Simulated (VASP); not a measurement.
# What PBEsol and r²SCAN cost for W4Pt3S14

The system is an interface cell of composition W4Pt3S14. A run at the r²SCAN+rVV10 level (21 atoms, 6×6×1 k mesh) finished in 3.5 h in VASP, with 1 MPI rank on an Intel Xeon.

Cell: 21 atoms, edges of 6.221, 6.221 and 23.800 Å, angles of 90°, 90° and 120°. Single points with forces and stress, computed with VASP 6.6.1. Settings: a 6×6×1 k mesh; no spin polarisation.

| Method | Basis | Gap (eV) | Largest force (eV/Å) | Wall time | Hardware |
| --- | --- | --- | --- | --- | --- |
| PBEsol | PAW (Pt, S, W_sv), 400 eV | 1.10 | 0.348 | 31 min | 1 MPI rank, AMD EPYC (Zen 5) |
| r²SCAN+rVV10 | PAW (Pt, S, W_sv), 440 eV | 1.22 | 0.038 | 3.5 h | 1 MPI rank, Intel Xeon |

No cost ratio is given, since the runs differ in hardware and settings. The time of r²SCAN+rVV10 includes a first step with PBE, which took 64 min.

Each step of the r²SCAN+rVV10 run was launched with `mpirun -np 1 vasp_std > vasp.out`.

Each time is the wall time of a single run on a host shared with other jobs, which makes it rough. Gaps lie between the cell's highest filled and lowest empty level on the k mesh. Results belong to these settings; their convergence is not shown here.
